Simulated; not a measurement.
# How long does CCSD(T) take for Si2NH5Br?

Si2NH5Br (SMILES Br[SiH]1[NH2+][SiH2]1) has 9 atoms, and is taken here with a charge of +1 and with spin multiplicity 1. A run at the CCSD(T)/def2-SVP level (107 basis functions) needed 4.8 s, on 2 threads of an Intel Xeon 6975P-C (Granite Rapids).

Neighbour distances include: Si–Br 2.16 Å, Si–Si 2.25 Å, Si–N 1.91 to 1.92 Å, Si–H 1.48 Å. Single points, run with an electronic-structure code. Each one ran with 2 threads of an Intel Xeon 6975P-C (Granite Rapids).

| Method | Basis | Energy (hartree) | Correlation energy (hartree) | Wall time | Notes |
| --- | --- | --- | --- | --- | --- |
| MP2 | def2-TZVPP (233 functions) | −3208.21554 | −0.71155 | 3.9 s | 20 frozen orbitals |
| CCSD(T) | def2-SVP (107 functions) | −3207.55207 | −0.64142 | 4.8 s | 20 frozen orbitals |

No cost ratio is given, since the runs differ in settings.

Another geometry was used too. Neighbour distances include: Si–Br 2.19 Å, Si–Si 2.31 Å, Si–N 1.88 to 1.98 Å, Si–H 1.45 Å. Single point, run with an electronic-structure code. Settings: def2-SVP (107 functions); no search from other starts. r²SCAN-D4 took 1.0 s on 2 threads of an Intel Xeon 6975P-C (Granite Rapids). Result: energy −3210.05749 hartree, HOMO–LUMO gap 4.63 eV.

The CCSD(T)/def2-SVP run was launched with `dft run input.yaml --threads 2 --pin off --max-ram 4350MiB --events-out events.jsonl --progress --plain --runs-dir runs`.

Each time is the wall time of a single run on a shared host, where other jobs can slow it. The program was a development build of December 2026, and later builds may differ in speed. Unless noted, its times include a search for a lower state from other starts. The results hold for the settings shown, and need not be converged.
